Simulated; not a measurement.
# Timings for AlGeH4SF: LDA, CCSD(T) and more

AlGeH4SF has 8 atoms, and is taken here as neutral and with spin multiplicity 1. A run at the CCSD(T)/def2-TZVPP level (219 basis functions) needed 74 s, on 4 threads of an Arm Neoverse V2. Every run below took under five minutes.

Neighbour distances include: Ge–S 2.49 Å, Al–Ge 2.49 Å, Ge–F 1.75 Å, Al–S 2.38 Å. Single points, computed with an electronic-structure code. Hardware for each run: 4 threads of an Arm Neoverse V2.

| Method | Basis | Energy (hartree) | Correlation energy (hartree) | HOMO–LUMO gap (eV) | Dipole (D) | Wall time | Notes |
| --- | --- | --- | --- | --- | --- | --- | --- |
| LDA | def2-TZVPP (219 functions) | −2813.75937 | – | 4.17 | – | 1.0 s |  |
| revPBE-D4 | def2-TZVPP (219 functions) | −2819.70163 | – | 4.31 | – | 1.5 s |  |
| B97M-V | def2-TZVPP (219 functions) | −2819.42611 | – | 4.73 | – | 7.0 s |  |
| r²SCAN-D4 | def2-TZVPP (219 functions) | −2819.90202 | – | 4.69 | 0.86 | 3.9 s | also forces |
| HSE06-D4 | def2-TZVPP (219 functions) | −2819.37856 | – | 5.34 | – | 2.8 s |  |
| PBE0-D4 | def2-TZVPP (219 functions) | −2819.39598 | – | 6.09 | – | 2.4 s |  |
| ωB97X-V | def2-TZVPP (219 functions) | −2819.67667 | – | 10.24 | – | 6.5 s |  |
| B2PLYP | def2-TZVPP (219 functions) | −2819.33398 | – | – | – | 4.0 s | 20 frozen orbitals |
| MP2 | def2-QZVPP (406 functions) | −2817.85291 | −1.07904 | – | – | 14 s | 20 frozen orbitals |
| RPA@PBE | def2-TZVPP (219 functions) | −2817.89244 | −1.25868 | – | – | 3.5 s | 20 frozen orbitals |
| CCSD(T) | def2-TZVPP (219 functions) | −2817.54239 | −0.83384 | – | – | 74 s | 20 frozen orbitals |

At the same numerical settings on the same kind of machine, B2PLYP/def2-TZVPP took about 4.0 times as long as LDA/def2-TZVPP, RPA@PBE/def2-TZVPP about 3.5 times and CCSD(T)/def2-TZVPP about 74 times. No ratio to LDA/def2-TZVPP is drawn for r²SCAN-D4/def2-TZVPP or MP2/def2-QZVPP, since the runs differ in settings.

The CCSD(T)/def2-TZVPP run was launched with `dft run in.yaml --threads 4 --pin off --events-out ev --progress --plain --max-ram 10444MiB`.

Each time is the wall time of a single run on a host shared with other jobs, which makes it rough. The program was a development build of December 2026, and later builds may differ in speed. Unless noted, its times include a search for a lower state from other starts. The results hold for the settings shown, and need not be converged.
